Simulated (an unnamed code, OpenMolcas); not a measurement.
What CCSD(T) cost for CH2ClNSi

CH2ClNSi (SMILES ClC1=N[SiH2]1) has 6 atoms, and is taken here as neutral and with spin multiplicity 1. A run at the CCSD(T)/def2-TZVPP level (174 basis functions) finished in 27 s in the unnamed code, on 2 threads of an Arm Neoverse V2.

Neighbour distances include: C–Cl 1.71 Å, Si–N 1.80 Å, Si–C 1.77 Å, C–N 1.27 Å. Single points, computed with the unnamed code. Each run used 2 threads of an Arm Neoverse V2.

Method      Basis                       Energy (hartree)  Correlation energy (hartree)  HOMO–LUMO gap (eV)  Dipole (D)  Wall time  Notes
LDA         def2-TZVPP (174 functions)  −840.31655        –                             3.96                –           0.90 s
BLYP-D4     def2-TZVPP (174 functions)  −843.74096        –                             4.02                –           1.4 s
B97M-V      def2-TZVPP (174 functions)  −843.55643        –                             4.49                –           6.0 s
r²SCAN-D4   def2-TZVPP (174 functions)  −843.64945        –                             4.47                2.30        3.5 s      also forces
HSE06-D4    def2-TZVPP (174 functions)  −843.35828        –                             5.30                –           2.3 s
PBE0-D4     def2-TZVPP (174 functions)  −843.37731        –                             6.07                –           2.2 s
r²SCANh-D4  def2-TZVPP (174 functions)  −843.63904        –                             5.23                –           3.9 s
PBE-QIDH    def2-TZVPP (174 functions)  −843.18517        –                             –                   –           3.7 s      12 frozen orbitals
MP2         def2-QZVPP (314 functions)  −842.64277        −0.70564                      –                   –           9.5 s      12 frozen orbitals
RPA@PBE     def2-TZVPP (174 functions)  −842.92815        −1.06931                      –                   –           3.1 s      12 frozen orbitals
CCSD(T)     def2-TZVPP (174 functions)  −842.62933        −0.71824                      –                   –           27 s       12 frozen orbitals

With matching settings and hardware, PBE-QIDH/def2-TZVPP took about 2.6 times as long as BLYP-D4/def2-TZVPP, RPA@PBE/def2-TZVPP about 2.2 times and CCSD(T)/def2-TZVPP about 19 times. No ratio to BLYP-D4/def2-TZVPP is drawn for r²SCAN-D4/def2-TZVPP or MP2/def2-QZVPP, since the runs differ in settings.

Another geometry was used too. Neighbour distances include: C–Cl 1.68 Å, Si–N 1.80 Å, Si–C 1.84 Å, C–N 1.29 Å. Single points with forces, run with OpenMolcas 26.06. Each run used 1 thread of an Arm Neoverse V2.

Method  Basis                    Energy (hartree)  Correlation energy (hartree)  HOMO–LUMO gap (eV)  Dipole (D)  Notes
PBE     6-31G** (74 functions)   −843.20206        –                             3.84                2.16
HF      def2-SVP (74 functions)  −841.52666        –                             12.22               3.23
PBE0    def2-SVP (74 functions)  −842.99645        –                             6.02                2.39
MP2     MIDI (48 functions)      −837.75071        −0.27924                      –                   –           12 frozen orbitals

The CCSD(T)/def2-TZVPP run was launched with:
    dft run in.yaml --threads 2 --pin off --events-out ev --progress --plain --max-ram 4352MiB

Each time is the wall time of a single run on a host shared with other jobs, which makes it rough. The times of the unnamed code are those of a development build of December 2026. Unless noted, its times include a search for a lower state from other starts. Results belong to these settings; their convergence is not shown here.
